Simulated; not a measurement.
# The cost of calculations on C3H7NO2

C3H7NO2 (SMILES COC=C(N)O) has 13 atoms, and is taken here as neutral and with spin multiplicity 1. A run at the CCSD(T)/def2-TZVPP level (284 basis functions) finished in 5.5 min, on 4 threads of an AMD EPYC 7B13 (Zen 3). Every run below took under ten minutes.

Neighbour distances include: C–O 1.35 to 1.41 Å, C–N 1.38 Å, C–C 1.34 Å, O–H 0.97 Å. Single points, computed with an electronic-structure code. Hardware for each run: 4 threads of an AMD EPYC 7B13 (Zen 3).

| Method | Basis | Energy (hartree) | Correlation energy (hartree) | HOMO–LUMO gap (eV) | Dipole (D) | Wall time | Notes |
| --- | --- | --- | --- | --- | --- | --- | --- |
| LDA | def2-TZVPP (284 functions) | −321.22355 | – | 4.62 | – | 1.8 s |  |
| BLYP-D4 | def2-TZVPP (284 functions) | −323.75204 | – | 4.42 | – | 2.5 s |  |
| B97M-V | def2-TZVPP (284 functions) | −323.77506 | – | 5.07 | – | 7.5 s |  |
| r²SCAN-D4 | def2-TZVPP (284 functions) | −323.65643 | – | 5.38 | 1.12 | 4.7 s | also forces |
| HSE06-D4 | def2-TZVPP (284 functions) | −323.45543 | – | 5.85 | – | 3.6 s |  |
| PBE0-D4 | def2-TZVPP (284 functions) | −323.47220 | – | 6.62 | – | 3.1 s |  |
| r²SCAN0-D4 | def2-TZVPP (284 functions) | −323.61255 | – | 7.24 | – | 4.8 s |  |
| B2PLYP | def2-TZVPP (284 functions) | −323.58074 | – | – | – | 6.0 s | 6 frozen orbitals |
| MP2 | def2-QZVPP (552 functions) | −323.22781 | −1.26504 | – | – | 30 s | 6 frozen orbitals |
| RPA@PBE | def2-TZVPP (284 functions) | −323.74091 | −1.85999 | – | – | 6.5 s | 6 frozen orbitals |
| CCSD(T) | def2-TZVPP (284 functions) | −323.20792 | −1.26029 | – | – | 5.5 min | 6 frozen orbitals |

At the same numerical settings on the same kind of machine, B2PLYP/def2-TZVPP took about 3.4 times as long as LDA/def2-TZVPP, RPA@PBE/def2-TZVPP about 3.7 times and CCSD(T)/def2-TZVPP about 190 times. No ratio to LDA/def2-TZVPP is drawn for r²SCAN-D4/def2-TZVPP or MP2/def2-QZVPP, since the runs differ in settings.

The CCSD(T)/def2-TZVPP run was launched with `dft run in.yaml --threads 4 --pin off --events-out ev --progress --plain --max-ram 10444MiB`.

Times are wall-clock times, each measured once on a shared host, where other jobs can slow it. The program was a development build of December 2026, and later builds may differ in speed. Unless noted, its times include a search for a lower state from other starts. The results hold for the settings shown, and need not be converged.
